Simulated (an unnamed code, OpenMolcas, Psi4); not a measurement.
# Timings for BSiH4O2F: PBE, CCSD(T) and more

BSiH4O2F has 9 atoms, and is taken here with a charge of +1 and with spin multiplicity 2. A run at the CCSD(T)/6-31G* level (82 basis functions) finished in 3.0 min in OpenMolcas, on 1 thread of an AMD EPYC 7R43 (Zen 3).

Neighbour distances include: Si–O 1.65 Å, B–F 1.33 Å, B–O 1.35 to 1.36 Å, Si–H 1.48 Å. Single points, computed with OpenMolcas 26.06. Settings: 6-31G* (82 functions). Each run used 1 thread of an AMD EPYC 7R43 (Zen 3).

| Method | Energy (hartree) | Wall time | Notes |
| --- | --- | --- | --- |
| BLYP | −566.75308 | 2.4 min | unrestricted |
| PBE | −566.35173 | 2.4 min | unrestricted |
| TPSS | −566.85486 | 3.3 min | unrestricted |
| r²SCAN | −566.63962 | 2.5 min | unrestricted |
| HF | −564.88765 | 48 s | unrestricted |
| B3LYP | −566.81749 | 94 s | unrestricted |
| BHLYP | −566.66593 | 1.8 min | unrestricted |
| PBE0 | −566.37637 | 65 s | unrestricted |
| CCSD(T) | −565.59191 | 3.0 min | 9 frozen orbitals; restricted open-shell |

With matching settings and hardware, r²SCAN took about 1.1 times as long as PBE, and PBE0 about 0.46 times. A ratio under one can come from fewer iterations or a quieter host. No ratio to PBE is drawn for CCSD(T), since the runs differ in settings.

The geometry is the same as above. Single points, computed with Psi4 1.11. Settings: 6-31G* (82 functions); unrestricted.

| Method | Energy (hartree) | Correlation energy (hartree) | Hardware | Notes |
| --- | --- | --- | --- | --- |
| M06-L | −566.77205 | – | 1 thread, AMD EPYC 9R45 (Zen 5) | also forces |
| PBE0 | −566.37637 | – | 1 thread, AMD EPYC 9R45 (Zen 5) | also forces |
| DSD-PBEP86 | −565.96451 | – | 1 thread, Intel Xeon Platinum 8375C (Ice Lake) | 9 frozen orbitals; density fitting for correlation |
| MP3 | −246.87320 | −0.16883 | 1 thread, Intel Xeon Platinum 8375C (Ice Lake) | 9 frozen orbitals |

Another geometry was used too. Neighbour distances include: Si–O 1.60 Å, B–F 1.31 Å, B–O 1.33 to 1.42 Å, Si–H 1.47 to 1.58 Å. Single points, run with the unnamed code. Settings: def2-SVP (94 functions); unrestricted. Each run used 1 thread of an Arm Neoverse V1.

| Method | Energy (hartree) | Correlation energy (hartree) | Notes |
| --- | --- | --- | --- |
| PBE | −566.09633 | – |  |
| r²SCAN | −566.38217 | – |  |
| HF | −564.63439 | – |  |
| ωB97M-V | −566.42956 | – |  |
| MP2 | −565.34694 | −0.71255 | 9 frozen orbitals |

No ratio to PBE is drawn for r²SCAN, ωB97M-V or MP2, because of searches for a lower state.

The CCSD(T)/6-31G* run was launched with `pymolcas test.input > test.log`.

Each time is the wall time of a single run on a host shared with other jobs, which makes it rough. The unnamed code was a development build of December 2026. The results hold for the settings shown, and need not be converged.
